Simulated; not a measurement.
# Timings for W19Se35: PBE, HSE06 and more

The system is a supercell of composition W19Se35 with a charge of +1 per cell. A run at the HSE06 level (54 atoms, 1×1×1 shifted k mesh) finished in 2.0 min, on one NVIDIA H100 GPU and 2 threads of an AMD EPYC 7R13 (Zen 3), building on an earlier run. Every run below took under five minutes.

Cell: 54 atoms, edges of 9.750, 9.750 and 12.826 Å, angles of 90°, 90° and 120°, 19.55 Å³ per atom. Single points with forces, run with an electronic-structure code. Settings: a 1×1×1 shifted k mesh; spin-polarised; total moment held. Hardware for each run: one NVIDIA H100 GPU and 2 threads of an AMD EPYC 7R13 (Zen 3).
- PBE (plane waves to 550 eV with PAW (an earlier set)): 10 s; gap 0.54 eV, largest force 0.006 eV/Å, net moment 1.00 μB
- r²SCAN (plane waves to 500 eV with PAW (an earlier set)): 12 s; gap 0.94 eV, largest force 0.410 eV/Å, net moment 1.00 μB
- HSE06 (plane waves to 420 eV with PAW (an earlier set); started from an earlier run; also populations, field gradients and analysis of states): 2.0 min; largest force 0.612 eV/Å

No ratio to PBE is drawn for r²SCAN or HSE06, since the runs differ in settings. At one k point in this cell, the results of HSE06 may be off.

Times are wall-clock times, each measured once on a shared host, where other jobs can slow it. Other jobs may have used the GPU too. The program was a development build of December 2026, and later builds may differ in speed. With spin, its times can include a search for a lower state. Gaps lie between the cell's highest filled and lowest empty level on the k mesh. The 1×1×1 mesh is coarse, and a denser one would cost more. The results hold for the settings shown, and need not be converged.
